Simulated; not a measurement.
# How long does CCSD(T) take for C4H6N2O?

C4H6N2O (SMILES OCn1ccnc1) has 13 atoms, and is taken here as neutral and with spin multiplicity 1. A run at the CCSD(T)/def2-SVP level (128 basis functions) finished in 25 s, on 2 threads of an Intel Xeon at 2.7 GHz. Every run below took under a minute.

Neighbour distances include: C–O 1.38 Å, C–N 1.31 to 1.44 Å, C–C 1.37 Å, O–H 0.96 Å. Single points, computed with an electronic-structure code. Each one ran with 2 threads of an Intel Xeon at 2.7 GHz.

| Method | Basis | Energy (hartree) | Correlation energy (hartree) | Wall time | Notes |
| --- | --- | --- | --- | --- | --- |
| MP2 | def2-TZVPP (301 functions) | −340.12262 | −1.28489 | 11 s | 7 frozen orbitals |
| CCSD(T) | def2-SVP (128 functions) | −339.56742 | −1.11710 | 25 s | 7 frozen orbitals |

No ratio is drawn from the two times, since the runs differ in settings.

Another geometry was used too. Neighbour distances include: C–O 1.40 Å, C–N 1.30 to 1.44 Å, C–C 1.36 Å, O–H 0.97 Å. Single point, run with an electronic-structure code. Settings: def2-SVP (128 functions); no search from other starts. r²SCAN-D4 took 2.5 s on 2 threads of an Intel Xeon at 2.7 GHz. Result: energy −340.30578 hartree.

The CCSD(T)/def2-SVP run was launched with `dft run input.yaml --threads 2 --pin off --max-ram 4350MiB --events-out events.jsonl --progress --plain --runs-dir runs`.

Each time is the wall time of a single run on a shared host, where other jobs can slow it. The program was a development build of December 2026, and later builds may differ in speed. Unless noted, its times include a search for a lower state from other starts. The results hold for the settings shown, and need not be converged.
